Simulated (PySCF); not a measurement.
# The cost of calculations on C5H3F3

C5H3F3 (SMILES C#CC(F)=CC(F)F) has 11 atoms, and is taken here as neutral and with spin multiplicity 1. An NMR calculation at the B3LYP/pcSseg-1 level (151 basis functions) needed 14 s in PySCF, on 1 thread of an Arm Neoverse V1. Every run below took under a minute.

Neighbour distances: C–F 1.34 to 1.35 Å, C–C 1.21 to 1.49 Å, C–H 1.08 to 1.10 Å. NMR calculations, run with PySCF 2.14.0 (with in-house routines). Settings: pcSseg-1 (151 functions); density fitting. Each one ran with 1 thread of an Arm Neoverse V1.

| Method | Mean C shielding (ppm) | Mean H shielding (ppm) | HOMO–LUMO gap (eV) | Wall time |
| --- | --- | --- | --- | --- |
| BP86 | 68.9 | 26.11 | 4.12 | 19 s |
| PBE | 69.2 | 26.05 | 4.11 | 19 s |
| B3LYP | 68.2 | 26.27 | 5.72 | 14 s |
| CAM-B3LYP | 69.7 | 26.19 | 8.54 | 19 s |
| WP04 | 63.0 | 26.52 | 5.14 | 13 s |

With matching settings and hardware, B3LYP took about 0.71 times as long as PBE. A ratio under one can come from fewer iterations or a quieter host.

Times are wall-clock times, each measured once on a shared host, where other jobs can slow it. The results hold for the settings shown, and need not be converged.
